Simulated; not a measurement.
# CHBP: results and run times by method

CHBP (SMILES B1[C]=P1) has 4 atoms, and is taken here as neutral and with spin multiplicity 2. A run at the CCSD(T)/def2-TZVPP level (118 basis functions) took 14 s, on 1 thread of an Arm Neoverse V1.

Neighbour distances: C–P 1.68 Å, B–P 1.91 Å, B–C 1.45 Å, B–H 1.19 Å. Single points, run with an electronic-structure code. Settings: unrestricted. Hardware for each run: 1 thread of an Arm Neoverse V1.

| Method | Basis | Energy (hartree) | Correlation energy (hartree) | Dipole (D) | Wall time | Notes |
| --- | --- | --- | --- | --- | --- | --- |
| PBE0 | def2-TZVPD (126 functions) | −404.60644 | – | 1.31 | 5.4 s | also forces |
| CCSD(T) | def2-TZVPP (118 functions) | −404.20475 | −0.41040 | – | 14 s | 7 frozen orbitals |

No ratio is drawn from the two times, since the runs differ in settings.

Another geometry was used too. Neighbour distances: C–P 1.69 Å, B–P 1.92 Å, B–C 1.45 Å, B–H 1.15 Å. Single point, computed with an electronic-structure code. Settings: def2-SVP (51 functions); unrestricted; no search from other starts. r²SCAN-D4 took 2.0 s on 1 thread of an Arm Neoverse V1. Result: energy −404.56662 hartree.

The CCSD(T)/def2-TZVPP run was launched with `dft run input.yaml --threads 1 --pin off --max-ram 2610MiB --events-out events.jsonl --progress --plain --runs-dir runs`.

Times are wall-clock times, each measured once on a shared host, where other jobs can slow it. The times of the program are those of a development build of December 2026. Unless noted, its times include a search for a lower state from other starts. The results hold for the settings shown, and need not be converged.
